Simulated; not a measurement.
What PBE and CCSD(T) cost for CH7FNPSi

CH7FNPSi (SMILES C[Si](N)(F)P) has 12 atoms, and is taken here as neutral and with spin multiplicity 1. A run at the CCSD(T)/def2-TZVPP level (275 basis functions) needed 2.9 min, on 4 threads of an Arm Neoverse V2. Every run below took under five minutes.

Neighbour distances include: Si–P 2.25 Å, Si–F 1.61 Å, Si–N 1.70 Å, Si–C 1.86 Å. Single points, computed with an electronic-structure code. Hardware for each run: 4 threads of an Arm Neoverse V2.

Method     Basis                       Energy (hartree)  Correlation energy (hartree)  HOMO–LUMO gap (eV)  Dipole (D)  Wall time  Notes
PBE-D4     def2-TZVPP (275 functions)  −827.46900        –                             5.85                2.13        2.4 s      also forces
r²SCAN-D4  def2-TZVPP (275 functions)  −827.84805        –                             6.47                2.17        4.6 s      also forces
B3LYP-D4   def2-TZVPP (275 functions)  −828.05518        –                             7.31                2.12        4.6 s      also forces
PBE0-D4    def2-TZVPP (275 functions)  −827.54032        –                             7.83                –           2.9 s
ωB97X-V    def2-TZVPP (275 functions)  −827.83187        –                             12.01               –           7.5 s
B2PLYP     def2-TZVPP (275 functions)  −827.61269        –                             –                   –           5.5 s      13 frozen orbitals
MP2        def2-QZVPP (521 functions)  −826.76224        −0.99292                      –                   –           21 s       13 frozen orbitals
CCSD(T)    def2-TZVPP (275 functions)  −826.74474        −1.00412                      –                   –           2.9 min    13 frozen orbitals

At the same numerical settings on the same kind of machine, r²SCAN-D4/def2-TZVPP took about 1.9 times as long as PBE-D4/def2-TZVPP, and B3LYP-D4/def2-TZVPP about 1.9 times. No ratio to PBE-D4/def2-TZVPP is drawn for the other higher levels, since the runs differ in settings.

The CCSD(T)/def2-TZVPP run was launched with:
    dft run in.yaml --threads 4 --pin off --events-out ev --progress --plain --max-ram 10444MiB

Each time is the wall time of a single run on a host shared with other jobs, which makes it rough. The program was a development build of December 2026, and later builds may differ in speed. Unless noted, its times include a search for a lower state from other starts. The results hold for the settings shown, and need not be converged.
